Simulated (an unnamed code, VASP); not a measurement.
# How long does r²SCAN take for ZrSbS?

The system is a crystal of composition ZrSbS. A run at the r²SCAN level (6 atoms, 7×7×3 k mesh) needed 3.8 min in VASP, with 1 MPI rank on an AMD EPYC 7R13 (Zen 3).

Cell: 6 atoms, space group P4/nmm, edges of 3.871, 3.871 and 8.579 Å, angles of 90°, 21.43 Å³ per atom. Single point with forces, stress and fields on a grid, computed with the unnamed code. Settings: plane waves to 420 eV with PAW; a 5×5×2 k mesh; no spin polarisation; PBE. Result: no gap, pressure 2.4 GPa, largest force 0.677 eV/Å.

The forces show that the atoms are well away from equilibrium.

Another cell: 6 atoms, space group P4/nmm, edges of 3.852, 3.852 and 8.537 Å, angles of 90°, 21.12 Å³ per atom. Single point with forces and stress, run with VASP 6.6.1. Settings: plane waves to 520 eV with PAW (S, Sb, Zr_sv); a 7×7×3 k mesh; no spin polarisation. r²SCAN took 3.8 min with 1 MPI rank on an AMD EPYC 7R13 (Zen 3). Result: no gap, pressure 3.6 GPa, largest force 0.572 eV/Å.

The forces show that the atoms are well away from equilibrium. The time of r²SCAN includes a first step with PBE, which took 43 s.

Each step of the r²SCAN run was launched with `mpirun -np 1 vasp_std > vasp.out`.

Times are wall-clock times, each measured once on a shared host, where other jobs can slow it. The results hold for the settings shown, and need not be converged.
